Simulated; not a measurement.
# How long does r²SCAN take for CH6BLiOSi?

CH6BLiOSi has 11 atoms, and is taken here as neutral and with spin multiplicity 1. A run at the r²SCAN-D4/def2-SVP level (99 basis functions) needed 2.3 s, on 2 threads of an Intel Xeon at 2.7 GHz.

Neighbour distances include: Si–O 1.57 Å, Si–C 1.97 Å, Li–Si 2.96 Å, B–C 1.50 Å. Single points, computed with an electronic-structure code. Each run used 2 threads of an Intel Xeon at 2.7 GHz.
- r²SCAN-D4 (def2-SVP, 99 functions; no search from other starts): 2.3 s; energy −438.55909 hartree
- HF (STO-3G, 35 functions): 0.45 s; energy −432.09729 hartree

No cost ratio is given, since the runs differ in settings.

The r²SCAN-D4/def2-SVP run was launched with `dft run input.yaml --threads 2 --pin off --max-ram 4350MiB --events-out events.jsonl --progress --plain --runs-dir runs`.

Each time is the wall time of a single run on a host shared with other jobs, which makes it rough. The times of the program are those of a development build of December 2026. Unless noted, its times include a search for a lower state from other starts. Results belong to these settings; their convergence is not shown here.
